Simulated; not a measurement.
# B15N16 at 4 levels of theory: results, times and hardware

The system is a supercell of composition B15N16 with a charge of −3 per cell. A run at the HSE06 level (31 atoms, 1×1×1 shifted k mesh) needed 22 s, on one NVIDIA H100 GPU and 2 threads of an AMD EPYC 7R13 (Zen 3).

Cell: 31 atoms, edges of 6.277 Å, angles of 109.5°, 6.14 Å³ per atom. Single points with forces, computed with an electronic-structure code. Settings: no spin polarisation. Each run used one NVIDIA H100 GPU and 2 threads of an AMD EPYC 7R13 (Zen 3).

| Method | Basis | k mesh | Gap (eV) | Largest force (eV/Å) | Wall time |
| --- | --- | --- | --- | --- | --- |
| LDA | PAW (an earlier set), 420 eV | 1×1×1 shifted | 6.01 | 0.285 | 14 s |
| PBE | PAW (an earlier set), 420 eV | 2×2×2 shifted | 4.32 | 0.233 | 17 s |
| r²SCAN | PAW (an earlier set), 500 eV | 1×1×1 shifted | 6.78 | 0.131 | 17 s |
| HSE06 | PAW (an earlier set), 420 eV | 1×1×1 shifted | 7.78 | 0.190 | 22 s |

No ratio to PBE is drawn for r²SCAN or HSE06, since the runs differ in settings. From LDA to HSE06 the gap goes from 6.01 to 7.78 eV.

Times are wall-clock times, each measured once on a host shared with other jobs, which makes it rough. Other jobs may have used the GPU too. The program was a development build of December 2026, and later builds may differ in speed. Gaps lie between the cell's highest filled and lowest empty level on the k mesh. The 1×1×1 mesh is coarse, and a denser one would cost more. Results belong to these settings; their convergence is not shown here.
